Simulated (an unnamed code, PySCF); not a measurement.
# Timings for C2H12AlNSi2: r²SCAN, CCSD(T) and more

C2H12AlNSi2 (SMILES CC[SiH2][N]([AlH2])[SiH3]) has 18 atoms, and is taken here as neutral and with spin multiplicity 1. A run at the CCSD(T)/def2-SVP level (156 basis functions) took 26 s in the unnamed code, on 4 threads of an Arm Neoverse V1.

Neighbour distances include: Si–N 1.77 to 1.78 Å, Si–C 1.89 Å, Al–N 1.82 Å, C–C 1.53 Å. Single points, run with the unnamed code. Hardware for each run: 4 threads of an Arm Neoverse V1.

| Method | Basis | Energy (hartree) | Correlation energy (hartree) | Wall time | Notes |
| --- | --- | --- | --- | --- | --- |
| MP2 | def2-TZVPP (387 functions) | −958.02036 | −0.90247 | 11 s | 18 frozen orbitals |
| CCSD(T) | def2-SVP (156 functions) | −957.51248 | −0.83870 | 26 s | 18 frozen orbitals |

No cost ratio is given, since the runs differ in settings.

Another geometry was used too. Neighbour distances include: Si–N 1.74 Å, Si–C 1.90 Å, Al–N 1.82 Å, C–C 1.52 Å. NMR calculation with field gradients, run with PySCF 2.14.0 (with in-house routines). Settings: pcSseg-1 (183 functions); density fitting; PBE0. Result: mean C shielding 170.7 ppm, mean H shielding 28.32 ppm, HOMO–LUMO gap 6.23 eV.

Neighbour distances include: Si–N 1.74 Å, Si–C 1.90 Å, Al–N 1.82 Å, C–C 1.52 Å. Single point, run with the unnamed code. Settings: def2-SVP (156 functions); no search from other starts. r²SCAN-D4 took 2.6 s on 4 threads of an Arm Neoverse V1. Result: energy −959.13090 hartree.

The CCSD(T)/def2-SVP run was launched with `dft run input.yaml --threads 4 --pin off --max-ram 7830MiB --events-out events.jsonl --progress --plain --runs-dir runs`.

Times are wall-clock times, each measured once on a host shared with other jobs, which makes it rough. The times of the unnamed code are those of a development build of December 2026. Unless noted, its times include a search for a lower state from other starts. Results belong to these settings; their convergence is not shown here.
